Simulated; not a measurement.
Timings for MoHOCl4F: BLYP, CCSD(T) and more

MoHOCl4F (SMILES [OH][Mo]([F])([Cl])([Cl])([Cl])[Cl]) has 8 atoms, and is taken here as neutral and with spin multiplicity 1. A run at the CCSD(T)/def2-SVP level (136 basis functions) needed 42 s, on 4 threads of an Arm Neoverse V1.

Neighbour distances: Mo–Cl 2.27 to 2.33 Å, Mo–F 1.84 Å, Mo–O 1.83 Å, O–H 0.96 Å. Single points, run with an electronic-structure code. Settings: core potential. Each run used 4 threads of an Arm Neoverse V1.

Method     Basis                       Energy (hartree)  Correlation energy (hartree)  HOMO–LUMO gap (eV)  Dipole (D)  Wall time  Notes
BLYP-D4    def2-TZVPP (300 functions)  −2085.02425       –                             1.77                –           5.5 s
revPBE-D4  def2-TZVPP (300 functions)  −2084.73213       –                             1.83                –           5.5 s
B97M-V     def2-TZVPP (300 functions)  −2084.50154       –                             2.08                –           21 s
r²SCAN-D4  def2-TZVPP (300 functions)  −2084.88838       –                             2.01                1.99        13 s       also forces
BHLYP-D4   def2-TZVPP (300 functions)  −2084.78161       –                             5.41                –           12 s
HSE06-D4   def2-TZVPP (300 functions)  −2084.18595       –                             2.82                –           12 s
PBE0-D4    def2-TZVPP (300 functions)  −2084.22388       –                             3.58                –           10 s
B2PLYP     def2-TZVPP (300 functions)  −2084.31294       –                             –                   –           22 s       22 frozen orbitals
MP2        def2-TZVPP (300 functions)  −2082.51166       −1.90439                      –                   –           15 s       22 frozen orbitals
RPA@PBE    def2-TZVPP (300 functions)  −2083.30952       −2.83813                      –                   –           24 s       22 frozen orbitals
CCSD(T)    def2-SVP (136 functions)    −2081.14794       −1.43699                      –                   –           42 s       22 frozen orbitals

On like hardware and at like settings, B2PLYP/def2-TZVPP took about 3.9 times as long as BLYP-D4/def2-TZVPP, MP2/def2-TZVPP about 2.6 times and RPA@PBE/def2-TZVPP about 4.4 times. No ratio to BLYP-D4/def2-TZVPP is drawn for r²SCAN-D4/def2-TZVPP or CCSD(T)/def2-SVP, since the runs differ in settings.

The CCSD(T)/def2-SVP run was launched with:
    dft run in.yaml --threads 4 --pin off --events-out ev --progress --plain --max-ram 11315MiB

Times are wall-clock times, each measured once on a shared host, where other jobs can slow it. The program was a development build of December 2026, and later builds may differ in speed. Unless noted, its times include a search for a lower state from other starts. Results belong to these settings; their convergence is not shown here.
